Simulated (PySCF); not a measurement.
# What WP04 and PBE0 cost for C5H9OP

C5H9OP (SMILES C=C[PH](=O)C=CC) has 16 atoms, and is taken here as neutral and with spin multiplicity 1. An NMR calculation at the PBE0/pcSseg-1 level (171 basis functions) finished in 20 s in PySCF, on 1 thread of an Arm Neoverse V2.

Neighbour distances include: P–O 1.50 Å, C–P 1.81 Å, C–C 1.33 to 1.49 Å, P–H 1.43 Å. NMR calculations, run with PySCF 2.14.0 (with in-house routines). Settings: pcSseg-1 (171 functions); density fitting. Hardware for each run: 1 thread of an Arm Neoverse V2.

| Method | Mean C shielding (ppm) | Mean H shielding (ppm) | HOMO–LUMO gap (eV) | Wall time | Notes |
| --- | --- | --- | --- | --- | --- |
| PBE0 | 66.4 | 26.05 | 6.86 | 20 s | continuum solvent, water |
| WP04 | 56.2 | 26.80 | 5.63 | 20 s |  |

No cost ratio is given, since the runs differ in settings.

Each time is the wall time of a single run on a host shared with other jobs, which makes it rough. Results belong to these settings; their convergence is not shown here.
